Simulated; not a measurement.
# InGaSiH4F at 2 levels of theory: results, times and hardware

InGaSiH4F has 8 atoms, and is taken here with a charge of +1 and with spin multiplicity 1. A run at the r²SCAN-D4/def2-SVP level (110 basis functions) finished in 3.0 s, on 2 threads of an Arm Neoverse V2. Every run below took under a minute.

Neighbour distances: In–F 2.44 Å, Si–F 1.84 Å, Ga–H 1.78 Å, Si–H 1.46 Å. No bond of normal length joins InSiH3F and GaH, which come within 2.97 Å. Single points, computed with an electronic-structure code. Hardware for each run: 2 threads of an Arm Neoverse V2.
- r²SCAN-D4 (def2-SVP, 110 functions; no search from other starts; core potential): 3.0 s; energy −2506.09909 hartree, HOMO–LUMO gap 2.71 eV
- HF (STO-3G, 63 functions): 9.9 s; energy −7969.49191 hartree

No cost ratio is given, since the runs differ in settings.

The r²SCAN-D4/def2-SVP run was launched with `dft run input.yaml --threads 2 --pin off --max-ram 4350MiB --events-out events.jsonl --progress --plain --runs-dir runs`.

Times are wall-clock times, each measured once on a shared host, where other jobs can slow it. The program was a development build of December 2026, and later builds may differ in speed. Unless noted, its times include a search for a lower state from other starts. The results hold for the settings shown, and need not be converged.
